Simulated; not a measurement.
# The cost of calculations on C4H2F3NS

C4H2F3NS (SMILES Fc1csnc1C(F)F) has 11 atoms, and is taken here as neutral and with spin multiplicity 1. A run at the r²SCAN-D4/def2-SVP level (140 basis functions) took 2.3 s, on 4 threads of an Arm Neoverse V1. Every run below took under ten seconds.

Neighbour distances include: N–S 1.62 Å, C–S 1.71 Å, C–F 1.34 to 1.35 Å, C–N 1.31 Å. Single points, computed with an electronic-structure code. Each one ran with 4 threads of an Arm Neoverse V1.

| Method | Basis | Energy (hartree) | Wall time | Notes |
| --- | --- | --- | --- | --- |
| r²SCAN-D4 | def2-SVP (140 functions) | −905.28991 | 2.3 s | no search from other starts |
| HF | STO-3G (51 functions) | −891.77502 | 0.29 s |  |

No cost ratio is given, since the runs differ in settings.

The r²SCAN-D4/def2-SVP run was launched with `dft run input.yaml --threads 4 --pin off --max-ram 7830MiB --events-out events.jsonl --progress --plain --runs-dir runs`.

Each time is the wall time of a single run on a shared host, where other jobs can slow it. The program was a development build of December 2026, and later builds may differ in speed. Unless noted, its times include a search for a lower state from other starts. The results hold for the settings shown, and need not be converged.
